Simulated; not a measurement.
TiGa25As27 at 3 levels of theory: results, times and hardware

The system is a supercell of composition TiGa25As27 with a charge of −2 per cell. A run at the HSE06 level (53 atoms, 1×1×1 shifted k mesh) needed 69 s, on one NVIDIA H100 GPU and 2 threads of an AMD EPYC 7R13 (Zen 3).

Cell: 53 atoms, edges of 12.017 Å, angles of 60°, 23.15 Å³ per atom. Single points with forces, computed with an electronic-structure code. Settings: no spin polarisation. Hardware for each run: one NVIDIA H100 GPU and 2 threads of an AMD EPYC 7R13 (Zen 3).

Method  Basis                         k mesh         Gap (eV)  Largest force (eV/Å)  Wall time
PBE     PAW (an earlier set), 420 eV  2×2×2 shifted  0.53      0.283                 27 s
r²SCAN  PAW (an earlier set), 500 eV  1×1×1 shifted  0.82      0.479                 26 s
HSE06   PAW (an earlier set), 420 eV  1×1×1 shifted  –         0.374                 69 s

No ratio to PBE is drawn for r²SCAN or HSE06, since the runs differ in settings. At one k point in this cell, the results of HSE06 may be off. A busy host probably lengthened the runs of PBE and r²SCAN.

Each time is the wall time of a single run on a shared host, where other jobs can slow it. Other jobs may have used the GPU too. The times of the program are those of a development build of December 2026. Gaps lie between the cell's highest filled and lowest empty level on the k mesh. Results belong to these settings; their convergence is not shown here.
